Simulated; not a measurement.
The cost of calculations on Si3PH5

Si3PH5 (SMILES [Si]=[SiH]P[SiH3]) has 9 atoms, and is taken here as neutral and with spin multiplicity 1. A run at the r²SCAN-D4/def2-SVP level (97 basis functions) needed 2.0 s, on 2 threads of an Arm Neoverse V1. Every run below took under ten seconds.

Neighbour distances: Si–P 2.21 to 2.26 Å, Si–Si 2.18 Å, P–H 1.38 Å, Si–H 1.46 to 1.49 Å. Single points, computed with an electronic-structure code. Each one ran with 2 threads of an Arm Neoverse V1.

Method     Basis                    Energy (hartree)  Wall time  Notes
r²SCAN-D4  def2-SVP (97 functions)  −1212.25986       2.0 s      no search from other starts
HF         STO-3G (41 functions)    −1196.47321       0.22 s

No ratio is drawn from the two times, since the runs differ in settings.

The r²SCAN-D4/def2-SVP run was launched with:
    dft run input.yaml --threads 2 --pin off --max-ram 4350MiB --events-out events.jsonl --progress --plain --runs-dir runs

Each time is the wall time of a single run on a shared host, where other jobs can slow it. The times of the program are those of a development build of December 2026. Unless noted, its times include a search for a lower state from other starts. The results hold for the settings shown, and need not be converged.
